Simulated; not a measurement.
Timings for LiSi15C16H: PBE, HSE06 and more

The system is a supercell of composition LiSi15C16H with a charge of −2 per cell. A run at the HSE06 level (33 atoms, 1×1×1 shifted k mesh) took 10 s, on 8 threads of an Arm Neoverse V2, building on an earlier run. Every run below took under a minute.

Cell: 33 atoms, edges of 6.188, 6.188 and 10.129 Å, angles of 90°, 90° and 120°, 10.18 Å³ per atom. Single points with forces, computed with an electronic-structure code. Settings: a 1×1×1 shifted k mesh; no spin polarisation. Each run used 8 threads of an Arm Neoverse V2.

Method  Basis                         Gap (eV)  Largest force (eV/Å)  Wall time  Notes
PBE     PAW (an earlier set), 550 eV  2.83      0.027                 1.8 s
r²SCAN  PAW (an earlier set), 500 eV  3.21      0.395                 2.7 s
HSE06   PAW (an earlier set), 420 eV  –         0.290                 10 s       started from an earlier run; also populations and analysis of states

No ratio to PBE is drawn for r²SCAN or HSE06, since the runs differ in settings. At one k point in this cell, the results of HSE06 may be off.

The HSE06 run was launched with:
    dft run input.yaml --threads 8 --pin off --max-ram 19783MiB --backend cpu --events-out ev --progress --plain --runs-dir out

Each time is the wall time of a single run on a host shared with other jobs, which makes it rough. The times of the program are those of a development build of December 2026. Gaps lie between the cell's highest filled and lowest empty level on the k mesh. The 1×1×1 mesh is coarse, and a denser one would cost more. The results hold for the settings shown, and need not be converged.
